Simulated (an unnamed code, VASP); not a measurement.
How long does r²SCAN take for MgZn3O4?

The system is a crystal of composition MgZn3O4. A relaxation of cell and atoms at the r²SCAN+rVV10 level (8 atoms, 6×6×6 k mesh) needed 16 min in VASP, with 1 MPI rank on an AMD EPYC (Zen 5).

Starting cell: 8 atoms, space group Pm-3m, edges of 4.254 Å, angles of 90°, 9.62 Å³ per atom. Relaxation of cell and atoms, computed with VASP 6.6.1. Settings: plane waves to 660 eV with PAW (Mg, O, Zn); a 6×6×6 k mesh; no spin polarisation. r²SCAN+rVV10 took 16 min with 1 MPI rank on an AMD EPYC (Zen 5). Result: relaxed volume 9.57 Å³/atom, gap 1.85 eV.

The time of r²SCAN+rVV10 includes a first relaxation with PBE, which took 2.3 min.

Starting cell: 8 atoms, space group Pm-3m, edges of 4.560 Å, angles of 90°, 11.85 Å³ per atom. Relaxation of cell and atoms, run with the unnamed code. Settings: plane waves to 420 eV with PAW; a 6×6×6 k mesh; no spin polarisation; PBEsol. Result: relaxed volume 9.62 Å³/atom, gap 1.15 eV.

Each step of the r²SCAN+rVV10 run was launched with:
    mpirun -np 1 vasp_std > vasp.out

Times are wall-clock times, each measured once on a shared host, where other jobs can slow it. The unnamed code was a development build of December 2026. Gaps are read on the k mesh, which can miss the band edges. The results hold for the settings shown, and need not be converged.
